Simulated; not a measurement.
# What PBE0 and CCSD(T) cost for CClFSi

CClFSi (SMILES F[Si]#CCl) has 4 atoms, and is taken here as neutral and with spin multiplicity 3, which need not be its ground state. A run at the CCSD(T)/def2-TZVPP level (146 basis functions) finished in 4.2 min, on 1 thread of an Intel Xeon at 2.5 GHz (Skylake/Cascade Lake). Every run below took under five minutes.

Neighbour distances: C–Cl 1.68 Å, Si–F 1.65 Å, Si–C 1.88 Å. Single points, run with an electronic-structure code. Settings: unrestricted. Each one ran with 1 thread of an Intel Xeon at 2.5 GHz (Skylake/Cascade Lake).

| Method | Basis | Energy (hartree) | Correlation energy (hartree) | Dipole (D) | Wall time | Notes |
| --- | --- | --- | --- | --- | --- | --- |
| PBE0 | def2-TZVPD (166 functions) | −887.22439 | – | 1.55 | 24 s | also forces |
| CCSD(T) | def2-TZVPP (146 functions) | −886.46452 | −0.70345 | – | 4.2 min | 12 frozen orbitals |

No ratio is drawn from the two times, since the runs differ in settings.

The CCSD(T)/def2-TZVPP run was launched with `dft run input.yaml --threads 1 --pin off --max-ram 2610MiB --events-out events.jsonl --progress --plain --runs-dir runs`.

Times are wall-clock times, each measured once on a shared host, where other jobs can slow it. The program was a development build of December 2026, and later builds may differ in speed. Unless noted, its times include a search for a lower state from other starts. The results hold for the settings shown, and need not be converged.
